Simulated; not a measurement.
# How long does HSE06 take for SnBr2?

The system is a crystal of composition SnBr2. A run at the HSE06 level (6 atoms, 6×6×2 k mesh) took 48 s, on 4 threads of an Arm Neoverse V2. Every run below took under a minute.

Cell: 6 atoms, space group P6_3/mmc, edges of 4.121, 4.121 and 13.538 Å, angles of 90°, 90° and 120°, 33.19 Å³ per atom. Single points with forces and stress, run with an electronic-structure code. Settings: a 6×6×2 k mesh; no spin polarisation. Hardware for each run: 4 threads of an Arm Neoverse V2.

| Method | Basis | Gap (eV) | Pressure (GPa) | Largest force (eV/Å) | Wall time | Notes |
| --- | --- | --- | --- | --- | --- | --- |
| r²SCAN | PAW, 500 eV | 2.24 | 0.7 | 0.019 | 3.5 s |  |
| HSE06 | PAW, 420 eV | 2.68 | 0.9 | 0.116 | 48 s | also fields on a grid |

No cost ratio is given, since the runs differ in settings.

The HSE06 run was launched with `dft run input.yaml --threads 4 --pin off --max-ram 4608MiB --backend cpu --events-out ev --progress --plain --runs-dir out`.

Each time is the wall time of a single run on a host shared with other jobs, which makes it rough. The program was a development build of December 2026, and later builds may differ in speed. Gaps are read on the k mesh, which can miss the band edges. The results hold for the settings shown, and need not be converged.
